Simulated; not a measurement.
# What PBE and CCSD(T) cost for C2HFMg

C2HFMg has 5 atoms, and is taken here as neutral and with spin multiplicity 1. A run at the CCSD(T)/def2-TZVPP level (139 basis functions) took 7.5 s, on 2 threads of an Intel Xeon 6975P-C (Granite Rapids). Every run below took under ten seconds.

Neighbour distances: Mg–F 1.75 Å, Mg–C 2.03 Å, C–C 1.27 Å, C–H 1.17 Å. Single points, computed with an electronic-structure code. Settings: def2-TZVPP (139 functions). Each run used 2 threads of an Intel Xeon 6975P-C (Granite Rapids).

| Method | Energy (hartree) | Correlation energy (hartree) | HOMO–LUMO gap (eV) | Wall time | Notes |
| --- | --- | --- | --- | --- | --- |
| PBE-D4 | −376.42868 | – | – | 0.60 s |  |
| r²SCAN-D4 | −376.63334 | – | – | 1.1 s |  |
| B3LYP-D4 | −376.77731 | – | – | 0.80 s |  |
| PBE0-D4 | −376.44882 | – | 6.21 | 0.70 s |  |
| ωB97M-V | −376.69281 | – | – | 2.3 s |  |
| CCSD(T) | −376.17363 | −0.78228 | – | 7.5 s | 4 frozen orbitals |

At the same numerical settings on the same kind of machine, ωB97M-V took about 2.1 times as long as r²SCAN-D4, and CCSD(T) about 6.8 times. No ratio to r²SCAN-D4 is drawn for B3LYP-D4 or PBE0-D4, because of a very short run.

The CCSD(T) run was launched with `dft run in.yaml --threads 2 --pin off --events-out ev --progress --plain --max-ram 4352MiB`.

Each time is the wall time of a single run on a shared host, where other jobs can slow it. The program was a development build of December 2026, and later builds may differ in speed. Unless noted, its times include a search for a lower state from other starts. The results hold for the settings shown, and need not be converged.
